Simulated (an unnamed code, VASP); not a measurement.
# RbGeBr3: PBEsol and r²SCAN

The system is a crystal of composition RbGeBr3. A relaxation of cell and atoms at the r²SCAN+rVV10 level (10 atoms, 4×4×4 k mesh) finished in 4.0 min in the unnamed code, on 4 threads of an Intel Xeon Platinum 8259CL (Cascade Lake).

Starting cell: 10 atoms, space group R3c, edges of 7.705 Å, angles of 60.2°, 32.47 Å³ per atom. Relaxation of cell and atoms, computed with the unnamed code. Further output: fields on a grid. Settings: plane waves to 500 eV with PAW; a 4×4×4 k mesh; no spin polarisation. r²SCAN+rVV10 took 4.0 min on 4 threads of an Intel Xeon Platinum 8259CL (Cascade Lake). Result: relaxed volume 33.57 Å³/atom, gap 1.33 eV.

The cell is the same as at the start above. Single point with forces and stress, computed with VASP 6.6.1. Settings: plane waves to 500 eV with PAW (Br, Ge_d, Rb_sv); a 4×4×4 k mesh; no spin polarisation; PBEsol. Result: gap 0.68 eV, pressure 0.0 GPa, largest force 0.010 eV/Å.

The r²SCAN+rVV10 run was launched with `dft run input.yaml --threads 4 --pin off --max-ram 4608MiB --backend cpu --events-out ev --progress --plain --runs-dir out`.

Each time is the wall time of a single run on a host shared with other jobs, which makes it rough. The times of the unnamed code are those of a development build of December 2026. Gaps are read on the k mesh, which can miss the band edges. The results hold for the settings shown, and need not be converged.
